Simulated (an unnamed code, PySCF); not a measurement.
# C4H6S at 9 levels of theory: results, times and hardware

C4H6S (SMILES C=CSC=C) has 11 atoms, and is taken here as neutral and with spin multiplicity 1. A run at the CCSD(T)/aug-cc-pVDZ level (169 basis functions) finished in 3.9 min in the unnamed code, on 2 threads of an Intel Xeon at 2.5 GHz (Skylake/Cascade Lake).

Neighbour distances: C–S 1.75 Å, C–C 1.33 Å, C–H 1.08 Å. Single points, run with the unnamed code. Hardware for each run: 2 threads of an Intel Xeon at 2.5 GHz (Skylake/Cascade Lake).

| Method | Basis | Energy (hartree) | Dipole (D) | Wall time | Notes |
| --- | --- | --- | --- | --- | --- |
| LDA | def2-TZVPD (248 functions) | −551.40642 | 1.00 | 8.5 s | also forces |
| PBE | def2-TZVPD (248 functions) | −553.86259 | 1.00 | 12 s | also forces |
| r²SCAN | def2-TZVPD (248 functions) | −554.11969 | 1.06 | 18 s | also forces |
| HF | def2-TZVPD (248 functions) | −552.50961 | 1.25 | 19 s | also forces |
| B3LYP | def2-TZVPD (248 functions) | −554.27006 | 1.04 | 20 s | also forces |
| PBE0 | def2-TZVPD (248 functions) | −553.91021 | 1.08 | 20 s | also forces |
| ωB97M-V | def2-TZVPD (248 functions) | −554.14257 | 1.08 | 46 s | also forces |
| MP2 | aug-cc-pVTZ (368 functions) | −553.35350 | – | 3.5 min |  |
| CCSD(T) | aug-cc-pVDZ (169 functions) | −553.24749 | – | 3.9 min |  |

With matching settings and hardware, r²SCAN/def2-TZVPD took about 1.5 times as long as PBE/def2-TZVPD, and ωB97M-V/def2-TZVPD about 3.7 times. No ratio to PBE/def2-TZVPD is drawn for MP2/aug-cc-pVTZ or CCSD(T)/aug-cc-pVDZ, since the runs differ in settings.

Neighbour distances: C–S 1.75 Å, C–C 1.33 Å, C–H 1.08 Å. Single points, run with PySCF 2.14.0. Settings: def2-TZVPD (248 functions); density fitting. Each run used 2 threads of an Intel Xeon at 2.5 GHz (Skylake/Cascade Lake).

| Method | Energy (hartree) | HOMO–LUMO gap (eV) | Dipole (D) |
| --- | --- | --- | --- |
| PBE | −553.86270 | 3.95 | 0.99 |
| r²SCAN | −554.11979 | 4.31 | 1.06 |
| HF | −552.50950 | 9.96 | 1.25 |
| PBE0 | −553.91026 | 5.90 | 1.08 |

The CCSD(T)/aug-cc-pVDZ run was launched with `dft run input.yaml --threads 2 --pin off --max-ram 6144MiB --backend cpu --events-out ev --progress --plain --runs-dir out`.

Each time is the wall time of a single run on a host shared with other jobs, which makes it rough. The times of the unnamed code are those of a development build of December 2026. Unless noted, its times include a search for a lower state from other starts. Results belong to these settings; their convergence is not shown here.
